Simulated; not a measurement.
What HF and r²SCAN cost for C2H5KSi

C2H5KSi has 9 atoms, and is taken here as neutral and with spin multiplicity 1. A run at the r²SCAN-D4/def2-SVP level (95 basis functions) needed 3.6 s, on 2 threads of an Arm Neoverse V1. Every run below took under ten seconds.

Neighbour distances include: K–Si 3.11 Å, K–C 2.92 to 3.25 Å, Si–C 1.76 Å, C–C 1.51 Å. Single points, computed with an electronic-structure code. Hardware for each run: 2 threads of an Arm Neoverse V1.

Method     Basis                    Energy (hartree)  Wall time  Notes
r²SCAN-D4  def2-SVP (95 functions)  −968.12466        3.6 s      no search from other starts
HF         STO-3G (37 functions)    −956.19501        0.16 s

No ratio is drawn from the two times, since the runs differ in settings.

The r²SCAN-D4/def2-SVP run was launched with:
    dft run input.yaml --threads 2 --pin off --max-ram 4350MiB --events-out events.jsonl --progress --plain --runs-dir runs

Each time is the wall time of a single run on a host shared with other jobs, which makes it rough. The program was a development build of December 2026, and later builds may differ in speed. Unless noted, its times include a search for a lower state from other starts. The results hold for the settings shown, and need not be converged.
